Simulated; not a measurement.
# AlSnSi2H6: results and run times by method

AlSnSi2H6 has 10 atoms, and is taken here with a charge of +1 and with spin multiplicity 1. A run at the CCSD(T)/def2-SVP level (110 basis functions) needed 6.3 s, on 2 threads of an Intel Xeon 6975P-C (Granite Rapids).

Neighbour distances include: Sn–Si 2.70 to 3.09 Å, Al–Sn 2.75 Å, Si–Si 2.31 Å, Al–Si 2.50 Å. Single points, computed with an electronic-structure code. Settings: core potential. Each one ran with 2 threads of an Intel Xeon 6975P-C (Granite Rapids).
- PBE0 (def2-TZVPD, 239 functions; also forces): 7.8 s; energy −1038.73137 hartree, HOMO–LUMO gap 4.18 eV
- MP2 (def2-TZVPP, 260 functions; 19 frozen orbitals): 6.9 s; energy −1037.02774 hartree, correlation energy −0.63715 hartree
- CCSD(T) (def2-SVP, 110 functions; 19 frozen orbitals): 6.3 s; energy −1036.52985 hartree, correlation energy −0.43816 hartree

No ratio to PBE0/def2-TZVPD is drawn for MP2/def2-TZVPP or CCSD(T)/def2-SVP, since the runs differ in settings.

The CCSD(T)/def2-SVP run was launched with `dft run input.yaml --threads 2 --pin off --max-ram 4350MiB --events-out events.jsonl --progress --plain --runs-dir runs`.

Times are wall-clock times, each measured once on a host shared with other jobs, which makes it rough. The times of the program are those of a development build of December 2026. Unless noted, its times include a search for a lower state from other starts. The results hold for the settings shown, and need not be converged.
